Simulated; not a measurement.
# SiH4TeSO: results and run times by method

SiH4TeSO (SMILES O[SiH](S)[TeH]) has 8 atoms, and is taken here as neutral and with spin multiplicity 1. A geometry optimisation at the B3LYP-D4/def2-SVP level (96 basis functions) took 43 s, on 2 threads of an Arm Neoverse V1.

Neighbour distances at the start include: Si–Te 2.44 Å, Si–S 2.13 Å, Si–O 1.66 Å, Te–H 1.74 Å. Geometry optimisations, computed with an electronic-structure code. Settings: def2-SVP (96 functions); core potential.
- HF: 84 s on 1 thread of an AMD EPYC (Zen 3); energy −1030.46055 hartree, dipole 1.06 D
- B3LYP-D4: 43 s on 2 threads of an Arm Neoverse V1; energy −1033.27781 hartree, dipole 1.13 D

No cost ratio is given, since the runs differ in hardware and settings.

The B3LYP-D4 run was launched with `dft run input.yaml --threads 2 --pin off --max-ram 3072MiB --backend cpu --events-out ev --progress --plain --runs-dir out`.

Times are wall-clock times, each measured once on a shared host, where other jobs can slow it. The program was a development build of December 2026, and later builds may differ in speed. Unless noted, its times include a search for a lower state from other starts. The results hold for the settings shown, and need not be converged.
